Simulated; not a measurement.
# The cost of calculations on CHF3OSi

CHF3OSi (SMILES O=C[Si](F)(F)F) has 7 atoms, and is taken here as neutral and with spin multiplicity 1. A run at the MP2/def2-TZVPP level (211 basis functions) finished in 19 s, on 1 thread of an AMD EPYC (Zen 3). Every run below took under a minute.

Neighbour distances: Si–F 1.59 to 1.60 Å, Si–C 1.91 Å, C–O 1.20 Å, C–H 1.12 Å. Single points, computed with an electronic-structure code. Each run used 1 thread of an AMD EPYC (Zen 3).
- PBE0 (def2-TZVPD, 249 functions; also forces): 32 s; energy −702.79747 hartree, HOMO–LUMO gap 5.51 eV, dipole 1.75 D
- MP2 (def2-TZVPP, 211 functions; 10 frozen orbitals): 19 s; energy −702.18711 hartree, correlation energy −1.23695 hartree
- CCSD(T) (def2-SVP, 93 functions; 10 frozen orbitals): 31 s; energy −701.28952 hartree, correlation energy −0.98542 hartree

No ratio to PBE0/def2-TZVPD is drawn for MP2/def2-TZVPP or CCSD(T)/def2-SVP, since the runs differ in settings.

Another geometry was used too. Neighbour distances: Si–F 1.58 Å, Si–C 1.91 Å, C–O 1.20 Å, C–H 1.11 Å. Single point, run with an electronic-structure code. Settings: def2-SVP (93 functions); no search from other starts. r²SCAN-D4 took 4.5 s on 1 thread of an AMD EPYC (Zen 3). Result: energy −702.48598 hartree, HOMO–LUMO gap 3.24 eV.

The MP2/def2-TZVPP run was launched with `dft run input.yaml --threads 1 --pin off --max-ram 2610MiB --events-out events.jsonl --progress --plain --runs-dir runs`.

Each time is the wall time of a single run on a host shared with other jobs, which makes it rough. The times of the program are those of a development build of December 2026. Unless noted, its times include a search for a lower state from other starts. The results hold for the settings shown, and need not be converged.
